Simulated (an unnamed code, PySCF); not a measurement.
# Si2H6 at 11 levels of theory: results, times and hardware

Si2H6 has 8 atoms, and is taken here with a charge of −1 and with spin multiplicity 2.

Neighbour distances: Si–Si 2.53 Å, Si–H 1.52 to 1.57 Å. Single points, computed with the unnamed code. Settings: def2-TZVP (110 functions); unrestricted. Each run used 1 thread of an Arm Neoverse V1.

| Method | Energy (hartree) | Correlation energy (hartree) | Wall time | Notes |
| --- | --- | --- | --- | --- |
| PBE | −582.25347 | – | 3.3 s |  |
| SVWN5 | −580.19048 | – | 1.6 s |  |
| r²SCAN | −582.50834 | – | 7.2 s |  |
| HF | −581.30680 | – | 1.3 s |  |
| B3LYP | −582.61850 | – | 3.6 s |  |
| PBE0-D4 | −582.31963 | – | 3.9 s |  |
| ωB97M-V | −582.49097 | – | 17 s |  |
| B2PLYP | −582.30047 | – | 6.3 s | 10 frozen orbitals |
| MP2 | −581.56995 | −0.26314 | 1.5 s | 10 frozen orbitals |
| CCSD(T) | −581.63692 | −0.33012 | 19 s | 10 frozen orbitals |

No ratio to PBE is drawn for the higher levels, because of different settings or searches for a lower state. MP2 gives 80 % of the correlation energy of CCSD(T).

Another geometry was used too. Neighbour distances: Si–Si 2.35 Å, Si–H 1.49 Å. Single points, run with PySCF 2.14.0 (with in-house routines). Settings: ma-def2-TZVP (118 functions); unrestricted. Hardware for each run: 1 thread of an Arm Neoverse V2.

| Method | Energy (hartree) | Correlation energy (hartree) | Notes |
| --- | --- | --- | --- |
| HF | −581.32397 | – | density fitting |
| PBE0-D3(BJ) | −582.32515 | – | density fitting |
| MP2 | −581.57539 | −0.25151 | 10 frozen orbitals |
| CCSD(T) | −581.63976 | −0.31588 | 10 frozen orbitals |

The highest filled level lies above zero in at least one run, where the extra charge is then held only by the finite basis. MP2 gives 80 % of the correlation energy of CCSD(T).

The CCSD(T)/def2-TZVP run was launched with `dft run job.yaml --threads 1 --pin off --max-ram 3480MiB --events-out events.jsonl --progress --plain --runs-dir runs`.

Each time is the wall time of a single run on a shared host, where other jobs can slow it. The unnamed code was a development build of December 2026, and later builds may differ in speed. Unless noted, its times include a search for a lower state from other starts. The results hold for the settings shown, and need not be converged.
